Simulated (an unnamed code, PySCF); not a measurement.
# Timings for C4H8N: OLYP, PBE0 and more

C4H8N (SMILES C#CC[NH2+]C) has 13 atoms, and is taken here with a charge of +1 and with spin multiplicity 1. An NMR calculation at the PBE0/pcSseg-1 level (125 basis functions) took 7.8 s in PySCF, on 1 thread of an Arm Neoverse V1.

Neighbour distances: C–N 1.48 to 1.50 Å, C–C 1.20 to 1.45 Å, N–H 1.03 Å, C–H 1.05 to 1.09 Å. NMR calculations, run with PySCF 2.14.0 (with in-house routines). Settings: density fitting. Hardware for each run: 1 thread of an Arm Neoverse V1.

| Method | Basis | Mean C shielding (ppm) | Mean H shielding (ppm) | HOMO–LUMO gap (eV) | Wall time |
| --- | --- | --- | --- | --- | --- |
| OLYP | pcJ-1 (215 functions) | 122.6 | 27.92 | 5.53 | 25 s |
| PBE0 | pcSseg-1 (125 functions) | 124.2 | 27.78 | 7.82 | 7.8 s |

No ratio is drawn from the two times, since the runs differ in settings.

Neighbour distances: C–N 1.48 to 1.50 Å, C–C 1.20 to 1.45 Å, N–H 1.03 Å, C–H 1.05 to 1.09 Å. Single point, run with the unnamed code. Settings: def2-SVP (110 functions); no search from other starts. r²SCAN-D4 result: energy −211.37365 hartree.

The r²SCAN-D4/def2-SVP run was launched with `dft run input.yaml --threads 2 --pin off --max-ram 4350MiB --events-out events.jsonl --progress --plain --runs-dir runs`.

Each time is the wall time of a single run on a host shared with other jobs, which makes it rough. The results hold for the settings shown, and need not be converged.
